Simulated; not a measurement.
# The cost of calculations on ZnIn31O47

The system is a supercell of composition ZnIn31O47 with a charge of +1 per cell. A run at the HSE06 level (79 atoms, 1×1×1 k mesh) took 12 s, on one NVIDIA H100 GPU and 4 threads of an AMD EPYC 7R13 (Zen 3), building on an earlier run. Every run below took under a minute.

Cell: 79 atoms, edges of 10.289 Å, angles of 90°, 13.79 Å³ per atom. Single points with forces, computed with an electronic-structure code. Settings: no spin polarisation. Each run used one NVIDIA H100 GPU and 4 threads of an AMD EPYC 7R13 (Zen 3).

| Method | Basis | k mesh | Gap (eV) | Largest force (eV/Å) | Wall time | Notes |
| --- | --- | --- | --- | --- | --- | --- |
| PBE | PAW (an earlier set), 420 eV | 2×2×2 shifted | 1.69 | 0.059 | 9.1 s | started from an earlier run; also populations and analysis of states |
| r²SCAN | PAW (an earlier set), 500 eV | 1×1×1 | 1.13 | 0.163 | 2.9 s |  |
| HSE06 | PAW (an earlier set), 420 eV | 1×1×1 | 2.15 | 0.323 | 12 s | started from an earlier run; also populations and analysis of states |

No ratio to PBE is drawn for r²SCAN or HSE06, since the runs differ in settings.

Times are wall-clock times, each measured once on a shared host, where other jobs can slow it. Other jobs may have used the GPU too. The program was a development build of December 2026, and later builds may differ in speed. Gaps lie between the cell's highest filled and lowest empty level on the k mesh. The results hold for the settings shown, and need not be converged.
